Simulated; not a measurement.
# Timings for B2SiH3F: HF and r²SCAN

B2SiH3F (SMILES B=[BH-][SiH+]F) has 7 atoms, and is taken here as neutral and with spin multiplicity 1. A run at the r²SCAN-D4/def2-SVP level (75 basis functions) finished in 5.1 s, on 1 thread of an Intel Xeon at 2.5 GHz (Skylake/Cascade Lake).

Neighbour distances include: Si–F 1.64 Å, B–Si 1.87 Å, B–B 1.50 Å, Si–H 1.47 Å. Single points, run with an electronic-structure code. Each one ran with 1 thread of an Intel Xeon at 2.5 GHz (Skylake/Cascade Lake).

| Method | Basis | Energy (hartree) | HOMO–LUMO gap (eV) | Wall time | Notes |
| --- | --- | --- | --- | --- | --- |
| r²SCAN-D4 | def2-SVP (75 functions) | −440.46532 | 2.97 | 5.1 s | no search from other starts |
| HF | STO-3G (27 functions) | −433.98030 | – | 0.84 s |  |

No ratio is drawn from the two times, since the runs differ in settings. A busy host probably lengthened the run of r²SCAN-D4/def2-SVP.

The r²SCAN-D4/def2-SVP run was launched with `dft run input.yaml --threads 1 --pin off --max-ram 2610MiB --events-out events.jsonl --progress --plain --runs-dir runs`.

Times are wall-clock times, each measured once on a shared host, where other jobs can slow it. The times of the program are those of a development build of December 2026. Unless noted, its times include a search for a lower state from other starts. Results belong to these settings; their convergence is not shown here.
